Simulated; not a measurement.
# C5H9Al at 2 levels of theory: results, times and hardware

C5H9Al has 15 atoms, and is taken here as neutral and with spin multiplicity 1. A run at the CCSD(T)/def2-SVP level (133 basis functions) finished in 28 s, on 2 threads of an Arm Neoverse V1.

Neighbour distances: Al–C 1.97 to 2.15 Å, C–C 1.29 to 1.54 Å, Al–H 1.58 Å, C–H 1.09 to 1.11 Å. Single points, run with an electronic-structure code. Hardware for each run: 2 threads of an Arm Neoverse V1.

| Method | Basis | Energy (hartree) | Correlation energy (hartree) | Wall time | Notes |
| --- | --- | --- | --- | --- | --- |
| MP2 | def2-TZVPP (323 functions) | −437.42280 | −0.91488 | 13 s | 10 frozen orbitals |
| CCSD(T) | def2-SVP (133 functions) | −437.05502 | −0.84727 | 28 s | 10 frozen orbitals |

No cost ratio is given, since the runs differ in settings.

The CCSD(T)/def2-SVP run was launched with `dft run input.yaml --threads 2 --pin off --max-ram 5220MiB --events-out events.jsonl --progress --plain --runs-dir runs`.

Times are wall-clock times, each measured once on a host shared with other jobs, which makes it rough. The times of the program are those of a development build of December 2026. Unless noted, its times include a search for a lower state from other starts. The results hold for the settings shown, and need not be converged.
